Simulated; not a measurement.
# Timings for C4H9FO: RPBE and BHLYP

C4H9FO has 15 atoms, and is taken here with a charge of +1 and with spin multiplicity 2. A run at the BHLYP/def2-mTZVPP level (169 basis functions) finished in 4.0 s, on 4 threads of an Arm Neoverse V2. Every run below took under a minute.

Neighbour distances: C–F 1.38 Å, C–O 1.36 to 1.42 Å, C–C 1.51 to 1.52 Å, C–H 1.09 to 1.10 Å. Single point with forces, computed with an electronic-structure code. Settings: def2-mTZVPP (169 functions); unrestricted; density fitting. BHLYP took 4.0 s on 4 threads of an Arm Neoverse V2. Result: energy −332.45544 hartree.

Another geometry was used too. Neighbour distances: C–F 1.36 Å, C–O 1.34 to 1.46 Å, C–C 1.53 to 1.57 Å, C–H 1.03 to 1.16 Å. The geometry need not be a minimum. Single point with forces, computed with an electronic-structure code. Settings: 6-31G* (102 functions); unrestricted. RPBE-D4 took 15 s on 4 threads of an Arm Neoverse V2. Result: energy −332.52993 hartree.

The BHLYP/def2-mTZVPP run was launched with `dft run in.yaml --threads 4 --pin off --events-out ev --progress --plain --max-ram 11315MiB`.

Each time is the wall time of a single run on a shared host, where other jobs can slow it. The times of the program are those of a development build of December 2026. Unless noted, its times include a search for a lower state from other starts. The results hold for the settings shown, and need not be converged.
